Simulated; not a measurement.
# C5H5BCl2 at 3 levels of theory: results, times and hardware

C5H5BCl2 (SMILES C=C(C)C#CB(Cl)Cl) has 13 atoms, and is taken here as neutral and with spin multiplicity 1. A run at the CCSD(T)/def2-SVP level (145 basis functions) took 8.1 s, on 4 threads of an AMD EPYC 9R45 (Zen 5).

Neighbour distances: B–Cl 1.76 Å, C–C 1.23 to 1.51 Å, B–C 1.50 Å, C–H 1.09 to 1.10 Å. Single points, computed with an electronic-structure code. Hardware for each run: 4 threads of an AMD EPYC 9R45 (Zen 5).
- MP2 (def2-TZVPP, 340 functions; 16 frozen orbitals): 3.6 s; energy −1137.32229 hartree, correlation energy −1.25882 hartree
- CCSD(T) (def2-SVP, 145 functions; 16 frozen orbitals): 8.1 s; energy −1136.61584 hartree, correlation energy −1.10035 hartree

No ratio is drawn from the two times, since the runs differ in settings.

Another geometry was used too. Neighbour distances: B–Cl 1.73 Å, C–C 1.21 to 1.50 Å, B–C 1.50 Å, C–H 1.08 to 1.09 Å. Single point, run with an electronic-structure code. Settings: def2-SVP (145 functions); no search from other starts. r²SCAN-D4 took 0.66 s on 4 threads of an AMD EPYC 9R45 (Zen 5). Result: energy −1138.17286 hartree.

The CCSD(T)/def2-SVP run was launched with `dft run input.yaml --threads 4 --pin off --max-ram 7830MiB --events-out events.jsonl --progress --plain --runs-dir runs`.

Times are wall-clock times, each measured once on a shared host, where other jobs can slow it. The times of the program are those of a development build of December 2026. Unless noted, its times include a search for a lower state from other starts. The results hold for the settings shown, and need not be converged.
